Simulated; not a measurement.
# Ge3Si at 2 levels of theory: results, times and hardware

The system is a crystal of composition Ge3Si. A relaxation of the atoms and part of the cell at the r²SCAN level (8 atoms, 6×6×6 k mesh) took 45 s, on 4 threads of an Intel Xeon Platinum 8488C (Sapphire Rapids). Every run below took under five minutes.

Starting cell: 8 atoms, space group R-3m, edges of 5.550 Å, angles of 90°, 21.37 Å³ per atom. Relaxations of the atoms and part of the cell, computed with an electronic-structure code. Further output: fields on a grid. Settings: a 6×6×6 k mesh; no spin polarisation.

| Method | Basis | Relaxed volume (Å³/atom) | Gap (eV) | Wall time | Hardware |
| --- | --- | --- | --- | --- | --- |
| PBE | PAW, 420 eV | 22.86 | 0.16 | 65 s | 4 threads, Arm Neoverse N1 |
| r²SCAN | PAW, 500 eV | 22.06 | 0.55 | 45 s | 4 threads, Intel Xeon Platinum 8488C (Sapphire Rapids) |

No ratio is drawn from the two times, since the runs differ in hardware and settings.

The r²SCAN run was launched with `dft run input.yaml --threads 4 --pin off --max-ram 12288MiB --backend cpu --events-out ev --progress --plain --runs-dir out`.

Each time is the wall time of a single run on a host shared with other jobs, which makes it rough. The times of the program are those of a development build of December 2026. Gaps are read on the k mesh, which can miss the band edges. Results belong to these settings; their convergence is not shown here.
